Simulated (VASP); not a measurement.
# The cost of calculations on NaAu2

The system is a crystal of composition NaAu2. A relaxation of cell and atoms at the r²SCAN level (6 atoms, 7×7×7 k mesh) needed 20 min in VASP, with 1 MPI rank on an AMD EPYC (Zen 5).

Starting cell: 6 atoms, space group Fd-3m, edges of 5.508 Å, angles of 60°, 19.70 Å³ per atom. Relaxations of cell and atoms, computed with VASP 6.6.1. Settings: plane waves to 600 eV with PAW (Au, Na_pv); no spin polarisation.
- PBEsol (8×8×8 mesh): 5.9 min with 1 MPI rank on an Intel Xeon Platinum 8488C (Sapphire Rapids); relaxed volume 19.77 Å³/atom, no gap
- r²SCAN (7×7×7 mesh): 20 min with 1 MPI rank on an AMD EPYC (Zen 5); relaxed volume 20.14 Å³/atom, no gap

No cost ratio is given, since the runs differ in hardware and settings. The time of r²SCAN includes a first step with PBE, which took 63 s.

Each step of the r²SCAN run was launched with `mpirun -np 1 vasp_std > vasp.out`.

Each time is the wall time of a single run on a host shared with other jobs, which makes it rough. The results hold for the settings shown, and need not be converged.
